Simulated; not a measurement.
C6H6OS: results and run times by method

C6H6OS (SMILES Cc1sccc1C=O) has 14 atoms, and is taken here as neutral and with spin multiplicity 1. A run at the CCSD(T)/def2-SVP level (146 basis functions) needed 40 s, on 2 threads of an Intel Xeon Platinum 8488C (Sapphire Rapids).

Neighbour distances: C–S 1.73 to 1.74 Å, C–O 1.21 Å, C–C 1.36 to 1.50 Å, C–H 1.09 to 1.12 Å. Single points, computed with an electronic-structure code. Each one ran with 2 threads of an Intel Xeon Platinum 8488C (Sapphire Rapids).

Method   Basis                       Energy (hartree)  Correlation energy (hartree)  Wall time  Notes
MP2      def2-TZVPP (343 functions)  −704.56419        −1.36268                      17 s       12 frozen orbitals
CCSD(T)  def2-SVP (146 functions)    −703.91656        −1.20035                      40 s       12 frozen orbitals

No ratio is drawn from the two times, since the runs differ in settings.

Another geometry was used too. Neighbour distances: C–S 1.72 to 1.73 Å, C–O 1.21 Å, C–C 1.35 to 1.49 Å, C–H 1.07 to 1.11 Å. Single point, computed with an electronic-structure code. Settings: def2-SVP (146 functions); no search from other starts. r²SCAN-D4 took 2.3 s on 2 threads of an Intel Xeon Platinum 8488C (Sapphire Rapids). Result: energy −705.10339 hartree, HOMO–LUMO gap 3.64 eV.

The CCSD(T)/def2-SVP run was launched with:
    dft run input.yaml --threads 2 --pin off --max-ram 5220MiB --events-out events.jsonl --progress --plain --runs-dir runs

Times are wall-clock times, each measured once on a shared host, where other jobs can slow it. The times of the program are those of a development build of December 2026. Unless noted, its times include a search for a lower state from other starts. The results hold for the settings shown, and need not be converged.
